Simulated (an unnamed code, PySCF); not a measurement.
# What r²SCAN cost for C4H8Se

C4H8Se (SMILES C=CC(C)[SeH]) has 13 atoms, and is taken here as neutral and with spin multiplicity 1.

Neighbour distances: C–Se 2.02 Å, C–C 1.32 to 1.52 Å, Se–H 1.45 Å, C–H 1.08 to 1.09 Å. Single points, run with the unnamed code. Each run used 2 threads of an Intel Xeon at 2.7 GHz.

| Method | Basis | Energy (hartree) | Wall time | Notes |
| --- | --- | --- | --- | --- |
| r²SCAN-D4 | def2-SVP (128 functions) | −2558.25089 | 2.6 s | no search from other starts |
| HF | STO-3G (46 functions) | −2527.78758 | 0.45 s |  |

No cost ratio is given, since the runs differ in settings.

Neighbour distances: C–Se 2.02 Å, C–C 1.32 to 1.52 Å, Se–H 1.45 Å, C–H 1.08 to 1.09 Å. TDDFT calculation with polarisability, computed with PySCF 2.14.0 (with in-house routines). Settings: def2-SVPD (185 functions); density fitting; PBE0 (6 singlets and 2 triplets). Result: lowest singlet excitation 4.48 eV, HOMO–LUMO gap 5.87 eV.

The r²SCAN-D4/def2-SVP run was launched with `dft run input.yaml --threads 2 --pin off --max-ram 4350MiB --events-out events.jsonl --progress --plain --runs-dir runs`.

Times are wall-clock times, each measured once on a shared host, where other jobs can slow it. The times of the unnamed code are those of a development build of December 2026. Unless noted, its times include a search for a lower state from other starts. The results hold for the settings shown, and need not be converged.
